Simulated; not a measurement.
What PBE and CCSD(T) cost for CH3MgO

CH3MgO has 6 atoms, and is taken here as neutral and with spin multiplicity 2. A run at the CCSD(T)/def2-TZVPP level (136 basis functions) took 51 s, on 2 threads of an Intel Xeon Platinum 8259CL (Cascade Lake). Every run below took under a minute.

Neighbour distances include: Mg–O 1.88 Å, Mg–C 2.31 Å, C–O 1.33 Å, Mg–H 1.69 Å. Single points, run with an electronic-structure code. Settings: def2-TZVPP (136 functions); unrestricted. Each one ran with 2 threads of an Intel Xeon Platinum 8259CL (Cascade Lake).

Method     Energy (hartree)  Correlation energy (hartree)  Wall time  Notes
PBE-D4     −314.95903        –                             1.9 s
r²SCAN-D4  −315.13011        –                             3.4 s
B3LYP-D4   −315.24757        –                             2.5 s
PBE0-D4    −314.98030        –                             2.7 s
ωB97M-V    −315.15604        –                             8.5 s
CCSD(T)    −314.73710        −0.63942                      51 s       3 frozen orbitals

No ratio to PBE-D4 is drawn for the higher levels, because of different settings or searches for a lower state.

The CCSD(T) run was launched with:
    dft run in.yaml --threads 2 --pin off --events-out ev --progress --plain --max-ram 4352MiB

Times are wall-clock times, each measured once on a shared host, where other jobs can slow it. The program was a development build of December 2026, and later builds may differ in speed. Unless noted, its times include a search for a lower state from other starts. The results hold for the settings shown, and need not be converged.
